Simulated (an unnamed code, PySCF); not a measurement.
C6H5ClO at 4 levels of theory: results, times and hardware

C6H5ClO (SMILES C=Cc1occc1Cl) has 13 atoms, and is taken here as neutral and with spin multiplicity 1. A run at the CCSD(T)/def2-SVP level (141 basis functions) took 25 s in the unnamed code, on 4 threads of an Arm Neoverse V2.

Neighbour distances: C–Cl 1.71 Å, C–O 1.35 Å, C–C 1.34 to 1.44 Å, C–H 1.09 Å. Single points, computed with the unnamed code. Each one ran with 4 threads of an Arm Neoverse V2.

Method   Basis                       Energy (hartree)  Correlation energy (hartree)  Wall time  Notes
MP2      def2-TZVPP (329 functions)  −765.92115        −1.36582                      8.7 s      12 frozen orbitals
CCSD(T)  def2-SVP (141 functions)    −765.24244        −1.19020                      25 s       12 frozen orbitals

No cost ratio is given, since the runs differ in settings.

Another geometry was used too. Neighbour distances: C–Cl 1.68 Å, C–O 1.37 to 1.40 Å, C–C 1.32 to 1.39 Å, C–H 1.09 to 1.13 Å. The geometry need not be a minimum. NMR calculation, run with PySCF 2.14.0 (with in-house routines). Settings: pcSseg-1 (168 functions); density fitting; PBE0. Result: mean C shielding 56.9 ppm, mean H shielding 24.65 ppm, HOMO–LUMO gap 5.27 eV.

Another geometry was used too. Neighbour distances: C–Cl 1.71 Å, C–O 1.34 to 1.35 Å, C–C 1.33 to 1.44 Å, C–H 1.07 to 1.08 Å. Single point, run with the unnamed code. Settings: def2-SVP (141 functions); no search from other starts. r²SCAN-D4 took 1.7 s on 4 threads of an Arm Neoverse V2. Result: energy −766.45585 hartree.

The CCSD(T)/def2-SVP run was launched with:
    dft run input.yaml --threads 4 --pin off --max-ram 7830MiB --events-out events.jsonl --progress --plain --runs-dir runs

Times are wall-clock times, each measured once on a shared host, where other jobs can slow it. The times of the unnamed code are those of a development build of December 2026. Unless noted, its times include a search for a lower state from other starts. Results belong to these settings; their convergence is not shown here.
